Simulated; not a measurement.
# How long does CCSD(T) take for CBLiN?

CBLiN (SMILES [Li][B][N+]#[C-]) has 4 atoms, and is taken here as neutral and with spin multiplicity 2. A run at the CCSD(T)/def2-TZVPP level (112 basis functions) needed 9.6 s, on 2 threads of an Arm Neoverse V1. Every run below took under ten seconds.

Neighbour distances: C–N 1.20 Å, B–N 1.37 Å, Li–B 2.06 Å. Single points, computed with an electronic-structure code. Settings: unrestricted. Hardware for each run: 2 threads of an Arm Neoverse V1.

| Method | Basis | Energy (hartree) | Correlation energy (hartree) | Dipole (D) | Wall time | Notes |
| --- | --- | --- | --- | --- | --- | --- |
| PBE0 | def2-TZVPD (128 functions) | −124.99420 | – | 8.89 | 2.6 s | also forces |
| CCSD(T) | def2-TZVPP (112 functions) | −124.88696 | −0.46954 | – | 9.6 s | 3 frozen orbitals |

No cost ratio is given, since the runs differ in settings.

Another geometry was used too. Neighbour distances: C–N 1.22 Å, B–N 1.33 Å, Li–B 1.99 Å. Single point, run with an electronic-structure code. Settings: def2-SVP (51 functions); unrestricted; no search from other starts. r²SCAN-D4 took 6.6 s on 2 threads of an Arm Neoverse V1. Result: energy −124.94546 hartree.

The CCSD(T)/def2-TZVPP run was launched with `dft run input.yaml --threads 2 --pin off --max-ram 4350MiB --events-out events.jsonl --progress --plain --runs-dir runs`.

Each time is the wall time of a single run on a shared host, where other jobs can slow it. The times of the program are those of a development build of December 2026. Unless noted, its times include a search for a lower state from other starts. Results belong to these settings; their convergence is not shown here.
